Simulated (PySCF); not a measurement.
# CH7AlFSi at 2 levels of theory: results, times and hardware

CH7AlFSi (SMILES [F][AlH2-][CH2][SiH3]) has 11 atoms, and is taken here with a charge of −1 and with spin multiplicity 1. An NMR calculation at the PBE0/pcSseg-1 level (117 basis functions) took 5.2 s in PySCF, on 1 thread of an Arm Neoverse V2.

Neighbour distances include: Al–F 1.75 Å, Si–C 1.84 Å, Al–C 2.03 Å, Si–H 1.50 to 1.52 Å. NMR calculation, computed with PySCF 2.14.0 (with in-house routines). Settings: pcSseg-1 (117 functions); density fitting. PBE0 took 5.2 s on 1 thread of an Arm Neoverse V2. Result: mean C shielding 199.8 ppm, mean H shielding 28.84 ppm, HOMO–LUMO gap 7.47 eV.

The geometry is the same as above. Single point, run with PySCF 2.14.0 (with in-house routines). Settings: ma-def2-TZVP (194 functions); density fitting. ωB97X-D3(BJ) took 5.7 s on 1 thread of an Arm Neoverse V2. Result: energy −674.38795 hartree, HOMO–LUMO gap 8.63 eV.

Each time is the wall time of a single run on a shared host, where other jobs can slow it. Results belong to these settings; their convergence is not shown here.
